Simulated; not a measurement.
# What revPBE and RPA@HSE06 cost for CH2GaNO

CH2GaNO has 6 atoms, and is taken here with a charge of +1 and with spin multiplicity 2. A run at the RPA@HSE06/cc-pVTZ level (161 basis functions) needed 83 s, on 2 threads of an Arm Neoverse V2.

Neighbour distances: Ga–O 1.85 Å, C–O 1.27 Å, C–N 1.16 Å, Ga–H 1.55 Å. Single points, run with an electronic-structure code. Settings: unrestricted. Hardware for each run: 2 threads of an Arm Neoverse V2.

| Method | Basis | Energy (hartree) | Correlation energy (hartree) | Wall time | Notes |
| --- | --- | --- | --- | --- | --- |
| revPBE-D3(BJ) | pcseg-2 (161 functions) | −2093.67116 | – | 15 s | also forces |
| RPA@HSE06 | cc-pVTZ (161 functions) | −2092.20438 | −0.90467 | 83 s | 17 frozen orbitals |

No cost ratio is given, since the runs differ in settings.

The RPA@HSE06/cc-pVTZ run was launched with `dft run in.yaml --threads 2 --pin off --events-out ev --progress --plain --max-ram 4352MiB`.

Times are wall-clock times, each measured once on a shared host, where other jobs can slow it. The program was a development build of December 2026, and later builds may differ in speed. Unless noted, its times include a search for a lower state from other starts. Results belong to these settings; their convergence is not shown here.
